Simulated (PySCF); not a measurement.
# How long does PBE0 take for C4H3F3O2?

C4H3F3O2 (SMILES O=C1OCC1C(F)(F)F) has 12 atoms, and is taken here as neutral and with spin multiplicity 1. An NMR calculation at the PBE0/pcSseg-1 level (168 basis functions) needed 19 s in PySCF, on 1 thread of an Arm Neoverse V1. Every run below took under a minute.

Neighbour distances: C–F 1.33 to 1.35 Å, C–O 1.18 to 1.44 Å, C–C 1.52 to 1.54 Å, C–H 1.09 Å. NMR calculations with field gradients, run with PySCF 2.14.0 (with in-house routines). Settings: pcSseg-1 (168 functions); density fitting. Each run used 1 thread of an Arm Neoverse V1.

| Method | Mean C shielding (ppm) | Mean H shielding (ppm) | HOMO–LUMO gap (eV) | Wall time | Notes |
| --- | --- | --- | --- | --- | --- |
| PBE0 | 82.2 | 27.38 | 8.34 | 19 s |  |
| ωB97X | 82.6 | 27.01 | 13.32 | 40 s | continuum solvent, methanol |

No ratio is drawn from the two times, since the runs differ in settings.

Each time is the wall time of a single run on a shared host, where other jobs can slow it. The results hold for the settings shown, and need not be converged.
